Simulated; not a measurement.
# What r²SCANh and HSE06 cost for C4H10F3NSi

C4H10F3NSi (SMILES CC(C)(C)N[Si](F)(F)F) has 19 atoms, and is taken here as neutral and with spin multiplicity 3, which need not be its ground state. A run at the HSE06-D4/def2-SVPD level (273 basis functions) finished in 27 s, on one NVIDIA H100 GPU and 5 threads of an AMD EPYC 7R13 (Zen 3). Every run below took under a minute.

Neighbour distances include: Si–F 1.58 Å, Si–N 1.67 Å, C–N 1.47 Å, C–C 1.52 to 1.53 Å. Single point with forces, computed with an electronic-structure code. Settings: def2-SVPD (273 functions); unrestricted. HSE06-D4 took 27 s on one NVIDIA H100 GPU and 5 threads of an AMD EPYC 7R13 (Zen 3). Result: energy −801.09977 hartree, dipole 4.51 D.

Another geometry was used too. Neighbour distances: Si–F 1.97 to 1.98 Å, Si–N 2.09 Å, C–N 1.83 Å, N–H 1.26 Å. No bond of normal length joins its 13 pieces, which come within 1.36 Å. The geometry need not be a minimum. Single point with forces, computed with an electronic-structure code. Settings: def2-TZVPD (438 functions); restricted open-shell; density fitting. r²SCANh-D4 took 21 s on one NVIDIA H100 GPU and 5 threads of an AMD EPYC 7R13 (Zen 3). Result: energy −801.63429 hartree, dipole 9.98 D.

The HSE06-D4/def2-SVPD run was launched with `dft run in.yaml --threads 5 --pin off --events-out ev --progress --plain --max-ram 66560MiB --backend cuda --devices 0, --max-vram 37GiB`.

Times are wall-clock times, each measured once on a host shared with other jobs, which makes it rough. Other jobs may have used the GPU too. The program was a development build of December 2026, and later builds may differ in speed. Unless noted, its times include a search for a lower state from other starts. The results hold for the settings shown, and need not be converged.
